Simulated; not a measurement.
# The cost of calculations on CH6BISi

CH6BISi (SMILES BC[SiH2]I) has 10 atoms, and is taken here as neutral and with spin multiplicity 1. A run at the CCSD(T)/def2-SVP level (102 basis functions) needed 13 s, on 2 threads of an Intel Xeon at 2.7 GHz. Every run below took under a minute.

Neighbour distances include: Si–I 2.47 Å, Si–C 1.90 Å, B–C 1.55 Å, Si–H 1.50 Å. Single points, computed with an electronic-structure code. Settings: core potential. Each one ran with 2 threads of an Intel Xeon at 2.7 GHz.
- PBE0 (def2-TZVPD, 230 functions; also forces): 9.3 s; energy −653.62324 hartree, HOMO–LUMO gap 6.03 eV, dipole 1.89 D
- MP2 (def2-TZVPP, 238 functions; 11 frozen orbitals): 9.0 s; energy −652.60466 hartree, correlation energy −0.89879 hartree
- CCSD(T) (def2-SVP, 102 functions; 11 frozen orbitals): 13 s; energy −652.03337 hartree, correlation energy −0.51192 hartree

No ratio to PBE0/def2-TZVPD is drawn for MP2/def2-TZVPP or CCSD(T)/def2-SVP, since the runs differ in settings.

Another geometry was used too. Neighbour distances include: Si–I 2.47 Å, Si–C 1.90 Å, B–C 1.55 Å, Si–H 1.46 Å. Single point, run with an electronic-structure code. Settings: def2-SVP (102 functions); no search from other starts; core potential. r²SCAN-D4 took 1.5 s on 2 threads of an Intel Xeon at 2.7 GHz. Result: energy −653.68047 hartree.

The CCSD(T)/def2-SVP run was launched with `dft run input.yaml --threads 2 --pin off --max-ram 4350MiB --events-out events.jsonl --progress --plain --runs-dir runs`.

Each time is the wall time of a single run on a host shared with other jobs, which makes it rough. The times of the program are those of a development build of December 2026. Unless noted, its times include a search for a lower state from other starts. The results hold for the settings shown, and need not be converged.
